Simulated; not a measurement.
Timings for BSiH6OF: PBE and PBE0

BSiH6OF has 10 atoms, and is taken here as neutral and with spin multiplicity 1. A geometry optimisation at the PBE0/def2-SVP level (90 basis functions) took 35 s, on 2 threads of an Intel Xeon Platinum 8488C (Sapphire Rapids).

Neighbour distances at the start include: Si–O 1.67 Å, B–F 1.33 Å, Si–H 1.49 Å, O–H 0.98 Å. No bond of normal length joins BH2F and SiH4O, which come within 2.13 Å. Geometry optimisation, run with an electronic-structure code. Settings: def2-SVP (90 functions). PBE0 took 35 s on 2 threads of an Intel Xeon Platinum 8488C (Sapphire Rapids). Result: energy −492.49384 hartree, dipole 4.41 D.

Neighbour distances at the start include: Si–O 1.70 Å, B–F 1.33 Å, Si–H 1.50 to 1.51 Å, O–H 0.99 Å. No bond of normal length joins BH2F and SiH4O, which come within 2.12 Å. Geometry optimisation, computed with an electronic-structure code. Settings: def2-SVP (90 functions). PBE took 41 s on 2 threads of an Arm Neoverse V1. Result: energy −492.44896 hartree, dipole 4.12 D.

The PBE0 run was launched with:
    dft run input.yaml --threads 2 --pin off --max-ram 3072MiB --backend cpu --events-out ev --progress --plain --runs-dir out

Each time is the wall time of a single run on a shared host, where other jobs can slow it. The program was a development build of December 2026, and later builds may differ in speed. Unless noted, its times include a search for a lower state from other starts. Results belong to these settings; their convergence is not shown here.
